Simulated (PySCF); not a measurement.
# C7H11F3O: results and run times by method

C7H11F3O (SMILES FCC1COCC(C(F)F)C1) has 22 atoms, and is taken here as neutral and with spin multiplicity 1. An NMR calculation at the PBE0/pcSseg-1 level (242 basis functions) finished in 50 s in PySCF, on 2 threads of an Intel Xeon at 2.8 GHz.

Neighbour distances: C–F 1.35 to 1.37 Å, C–O 1.40 Å, C–C 1.51 to 1.53 Å, C–H 1.10 to 1.11 Å. NMR calculations, run with PySCF 2.14.0 (with in-house routines). Settings: density fitting. Each run used 2 threads of an Intel Xeon at 2.8 GHz.

| Method | Basis | Mean C shielding (ppm) | Mean H shielding (ppm) | HOMO–LUMO gap (eV) | Wall time | Notes |
| --- | --- | --- | --- | --- | --- | --- |
| PBE0 | pcSseg-1 (242 functions) | 120.4 | 28.22 | 8.90 | 50 s | also field gradients and fields on a grid |
| WP04 | pcSseg-2 (550 functions) | 103.8 | 28.51 | 8.05 | 2.7 min |  |

No ratio is drawn from the two times, since the runs differ in settings.

Times are wall-clock times, each measured once on a host shared with other jobs, which makes it rough. Results belong to these settings; their convergence is not shown here.
